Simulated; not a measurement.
# The cost of calculations on Sc3AlN4

The system is a crystal of composition Sc3AlN4. A run at the HSE06 level (8 atoms, 4×4×4 k mesh) needed 2.4 min, on 4 threads of an Arm Neoverse V1. Every run below took under five minutes.

Cell: 8 atoms, space group Imm2, edges of 5.727, 5.727 and 6.318 Å, angles of 123.5°, 123.5° and 36.4°, 12.52 Å³ per atom. Single points with forces, stress and bands on a path, computed with an electronic-structure code. Settings: no spin polarisation. Each run used 4 threads of an Arm Neoverse V1.
- PBE (plane waves to 420 eV with PAW; 8×8×8 mesh): 18 s; gap 0.99 eV, pressure 2.2 GPa, largest force 0.090 eV/Å
- r²SCAN (plane waves to 500 eV with PAW; 8×8×8 mesh; also fields on a grid): 34 s; gap 1.37 eV, pressure 0.0 GPa, largest force 0.003 eV/Å
- HSE06 (plane waves to 420 eV with PAW; 4×4×4 mesh): 2.4 min; gap 2.41 eV, pressure −1.0 GPa, largest force 0.074 eV/Å
- PBE0 (plane waves to 420 eV with PAW; 4×4×4 mesh): 2.5 min; gap 3.11 eV, pressure −1.0 GPa, largest force 0.079 eV/Å

No ratio to PBE is drawn for r²SCAN, HSE06 or PBE0, since the runs differ in settings.

Starting cell: 8 atoms, space group Imm2, edges of 5.753, 5.753 and 6.344 Å, angles of 123.5°, 123.5° and 36.4°, 12.69 Å³ per atom. Relaxation of cell and atoms, computed with an electronic-structure code. Settings: plane waves to 500 eV with PAW; an 8×8×8 k mesh; no spin polarisation. r²SCAN took 2.0 min on 4 threads of an Arm Neoverse V1. Result: relaxed volume 12.52 Å³/atom, gap 1.37 eV.

The HSE06 run was launched with `dft run input.yaml --threads 4 --pin off --max-ram 6451MiB --backend cpu --events-out ev --progress --plain --runs-dir out`.

Times are wall-clock times, each measured once on a shared host, where other jobs can slow it. The times of the program are those of a development build of December 2026. Gaps are read on the k mesh, which can miss the band edges. The results hold for the settings shown, and need not be converged.
